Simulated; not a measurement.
# Timings for C4H4OS: HF and r²SCAN

C4H4OS (SMILES O=C1CC(=S)C1) has 10 atoms, and is taken here as neutral and with spin multiplicity 1. A run at the r²SCAN-D4/def2-SVP level (108 basis functions) finished in 1.8 s, on 2 threads of an Intel Xeon. Every run below took under ten seconds.

Neighbour distances: C–S 1.60 Å, C–O 1.19 Å, C–C 1.51 to 1.52 Å, C–H 1.09 Å. Single points, computed with an electronic-structure code. Hardware for each run: 2 threads of an Intel Xeon.

| Method | Basis | Energy (hartree) | Wall time | Notes |
| --- | --- | --- | --- | --- |
| r²SCAN-D4 | def2-SVP (108 functions) | −627.74221 | 1.8 s | no search from other starts |
| HF | STO-3G (38 functions) | −618.88761 | 0.41 s |  |

No ratio is drawn from the two times, since the runs differ in settings.

The r²SCAN-D4/def2-SVP run was launched with `dft run input.yaml --threads 2 --pin off --max-ram 4350MiB --events-out events.jsonl --progress --plain --runs-dir runs`.

Times are wall-clock times, each measured once on a host shared with other jobs, which makes it rough. The times of the program are those of a development build of December 2026. Unless noted, its times include a search for a lower state from other starts. Results belong to these settings; their convergence is not shown here.
